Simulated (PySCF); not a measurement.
What BP86 and PBE0 cost for C4H7FSi2

C4H7FSi2 (SMILES FC1=C[SiH2]C=C[SiH2]1) has 14 atoms, and is taken here as neutral and with spin multiplicity 1. An NMR calculation at the PBE0/pcSseg-1 level (168 basis functions) took 32 s in PySCF, on 1 thread of an Intel Xeon at 2.6 GHz. Every run below took under a minute.

Neighbour distances include: Si–C 1.87 to 1.89 Å, C–F 1.37 Å, C–C 1.33 Å, Si–H 1.47 Å. NMR calculations, run with PySCF 2.14.0 (with in-house routines). Settings: pcSseg-1 (168 functions); density fitting. Each run used 1 thread of an Intel Xeon at 2.6 GHz.

Method  Mean C shielding (ppm)  Mean H shielding (ppm)  HOMO–LUMO gap (eV)  Wall time  Notes
BP86    32.9                    25.94                   4.58                30 s
PBE0    35.5                    26.00                   6.71                32 s       also field gradients and fields on a grid

No ratio is drawn from the two times, since the runs differ in settings.

Each time is the wall time of a single run on a host shared with other jobs, which makes it rough. The results hold for the settings shown, and need not be converged.
